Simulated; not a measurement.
# What LDA and CCSD(T) cost for SiH3S2OF

SiH3S2OF (SMILES O[Si](F)(S)S) has 8 atoms, and is taken here as neutral and with spin multiplicity 1. A run at the CCSD(T)/def2-TZVPP level (230 basis functions) finished in 89 s, on 4 threads of an Arm Neoverse V2. Every run below took under five minutes.

Neighbour distances include: Si–S 2.11 to 2.12 Å, Si–F 1.59 Å, Si–O 1.63 Å, S–H 1.34 to 1.35 Å. Single points, run with an electronic-structure code. Each one ran with 4 threads of an Arm Neoverse V2.

| Method | Basis | Energy (hartree) | Correlation energy (hartree) | HOMO–LUMO gap (eV) | Dipole (D) | Wall time | Notes |
| --- | --- | --- | --- | --- | --- | --- | --- |
| LDA | def2-TZVPP (230 functions) | −1257.98616 | – | 5.87 | – | 0.95 s |  |
| BLYP-D4 | def2-TZVPP (230 functions) | −1263.04547 | – | 5.81 | – | 1.6 s |  |
| B97M-V | def2-TZVPP (230 functions) | −1262.72512 | – | 6.51 | – | 7.5 s |  |
| r²SCAN-D4 | def2-TZVPP (230 functions) | −1262.90743 | – | 6.53 | 1.98 | 4.2 s | also forces |
| BHLYP-D4 | def2-TZVPP (230 functions) | −1262.99481 | – | 10.02 | – | 2.6 s |  |
| HSE06-D4 | def2-TZVPP (230 functions) | −1262.46283 | – | 7.36 | – | 2.8 s |  |
| PBE0-D4 | def2-TZVPP (230 functions) | −1262.49171 | – | 8.14 | – | 2.5 s |  |
| PBE-QIDH | def2-TZVPP (230 functions) | −1262.21219 | – | – | – | 4.0 s | 17 frozen orbitals |
| MP2 | def2-QZVPP (414 functions) | −1261.44334 | −1.04391 | – | – | 14 s | 17 frozen orbitals |
| RPA@PBE | def2-TZVPP (230 functions) | −1261.81553 | −1.52392 | – | – | 3.5 s | 17 frozen orbitals |
| CCSD(T) | def2-TZVPP (230 functions) | −1261.39490 | −1.03577 | – | – | 89 s | 17 frozen orbitals |

On like hardware and at like settings, PBE-QIDH/def2-TZVPP took about 2.4 times as long as BLYP-D4/def2-TZVPP, RPA@PBE/def2-TZVPP about 2.1 times and CCSD(T)/def2-TZVPP about 54 times. No ratio to BLYP-D4/def2-TZVPP is drawn for r²SCAN-D4/def2-TZVPP or MP2/def2-QZVPP, since the runs differ in settings.

The CCSD(T)/def2-TZVPP run was launched with `dft run in.yaml --threads 4 --pin off --events-out ev --progress --plain --max-ram 10444MiB`.

Times are wall-clock times, each measured once on a shared host, where other jobs can slow it. The times of the program are those of a development build of December 2026. Unless noted, its times include a search for a lower state from other starts. The results hold for the settings shown, and need not be converged.
